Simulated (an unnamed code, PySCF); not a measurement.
# The cost of calculations on Si3NH9O

Si3NH9O (SMILES N[SiH]([SiH3])[SiH2]O) has 14 atoms, and is taken here as neutral and with spin multiplicity 1. A run at the CCSD(T)/def2-SVP level (127 basis functions) needed 9.0 s in the unnamed code, on 2 threads of an Intel Xeon 6975P-C (Granite Rapids).

Neighbour distances include: Si–Si 2.34 to 2.36 Å, Si–O 1.68 Å, Si–N 1.75 Å, Si–H 1.50 Å. NMR calculations, run with PySCF 2.14.0 (with in-house routines). Settings: pcSseg-1 (151 functions); density fitting.

| Method | Mean H shielding (ppm) | HOMO–LUMO gap (eV) |
| --- | --- | --- |
| BP86 | 28.41 | 4.28 |
| PBE | 28.34 | 4.21 |
| B3LYP | 28.64 | 5.85 |
| PBE0 | 28.46 | 6.23 |

Another geometry was used too. Neighbour distances include: Si–Si 2.35 to 2.36 Å, Si–O 1.67 Å, Si–N 1.77 Å, Si–H 1.49 to 1.50 Å. Single points, computed with the unnamed code. Each one ran with 2 threads of an Intel Xeon 6975P-C (Granite Rapids).

| Method | Basis | Energy (hartree) | Correlation energy (hartree) | Wall time | Notes |
| --- | --- | --- | --- | --- | --- |
| MP2 | def2-TZVPP (314 functions) | −1002.34050 | −0.83807 | 9.6 s | 17 frozen orbitals |
| CCSD(T) | def2-SVP (127 functions) | −1001.77561 | −0.75277 | 9.0 s | 17 frozen orbitals |

No ratio is drawn from the two times, since the runs differ in settings.

Another geometry was used too. Neighbour distances include: Si–Si 2.31 Å, Si–O 1.63 Å, Si–N 1.74 Å, Si–H 1.46 to 1.49 Å. Single point, computed with the unnamed code. Settings: def2-SVP (127 functions); no search from other starts. r²SCAN-D4 took 1.4 s on 2 threads of an Intel Xeon 6975P-C (Granite Rapids). Result: energy −1003.38132 hartree, HOMO–LUMO gap 4.71 eV.

The CCSD(T)/def2-SVP run was launched with `dft run input.yaml --threads 2 --pin off --max-ram 5220MiB --events-out events.jsonl --progress --plain --runs-dir runs`.

Times are wall-clock times, each measured once on a host shared with other jobs, which makes it rough. The unnamed code was a development build of December 2026, and later builds may differ in speed. Unless noted, its times include a search for a lower state from other starts. Results belong to these settings; their convergence is not shown here.
